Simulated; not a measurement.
# The cost of calculations on ZrTiO4

The system is a crystal of composition ZrTiO4. A run at the r²SCAN level (12 atoms, 6×8×4 k mesh) finished in 77 s, on 4 threads of an Arm Neoverse V2. Every run below took under five minutes.

Cell: 12 atoms, space group P2/c, edges of 4.767, 3.186 and 9.535 Å, angles of 90°, 91.9° and 90°, 12.06 Å³ per atom. Single points with forces and stress, run with an electronic-structure code. Settings: no spin polarisation. Each one ran with 4 threads of an Arm Neoverse V2.

| Method | Basis | k mesh | Gap (eV) | Pressure (GPa) | Largest force (eV/Å) | Wall time | Notes |
| --- | --- | --- | --- | --- | --- | --- | --- |
| PBE | PAW, 420 eV | 4×6×2 | 2.62 | 0.0 | 0.007 | 2.8 s |  |
| r²SCAN | PAW, 500 eV | 6×8×4 | 3.01 | −4.0 | 0.124 | 77 s | also bands on a path, DOS, populations and fields on a grid |

No ratio is drawn from the two times, since the runs differ in settings.

The r²SCAN run was launched with `dft run input.yaml --threads 4 --pin off --max-ram 8192MiB --backend cpu --events-out ev --progress --plain --runs-dir out`.

Each time is the wall time of a single run on a host shared with other jobs, which makes it rough. The program was a development build of December 2026, and later builds may differ in speed. Gaps are read on the k mesh, which can miss the band edges. Results belong to these settings; their convergence is not shown here.
